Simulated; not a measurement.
# The cost of calculations on Hf31VO64

The system is a supercell of composition Hf31VO64 with a charge of +1 per cell. A run at the HSE06 level (96 atoms, 1×1×1 shifted k mesh) took 54 s, on one NVIDIA GB200 GPU and 8 threads of an Arm Neoverse V2. Every run below took under a minute.

Cell: 96 atoms, edges of 10.457, 10.035 and 10.083 Å, angles of 90°, 11.02 Å³ per atom. Single point with forces, populations and analysis of states, computed with an electronic-structure code. Settings: plane waves to 420 eV with PAW; a 1×1×1 shifted k mesh; no spin polarisation; symmetry off. HSE06 took 54 s on one NVIDIA GB200 GPU and 8 threads of an Arm Neoverse V2. Result: gap 3.18 eV, largest force 0.973 eV/Å.

The forces show that the atoms are well away from equilibrium.

Starting cell: 96 atoms, edges of 10.457, 10.035 and 10.083 Å, angles of 90°, 11.02 Å³ per atom. Its atoms' positions may differ from those above. Relaxation of the atoms, run with an electronic-structure code. Further output: populations. Settings: plane waves to 420 eV with PAW; a 1×1×1 shifted k mesh; no spin polarisation; symmetry off. PBEsol took 12 s on one NVIDIA GB200 GPU and 8 threads of an Arm Neoverse V2. Result: gap 1.78 eV.

The HSE06 run was launched with `dft run in.yaml --threads 8 --pin off --max-ram 118750MiB --runs-dir r --events-out ev --progress --plain --backend cuda --devices 0, --max-vram 170GiB`.

Times are wall-clock times, each measured once on a shared host, where other jobs can slow it. Other jobs may have used the GPU too. The times of the program are those of a development build of December 2026. Gaps lie between the cell's highest filled and lowest empty level on the k mesh. The results hold for the settings shown, and need not be converged.
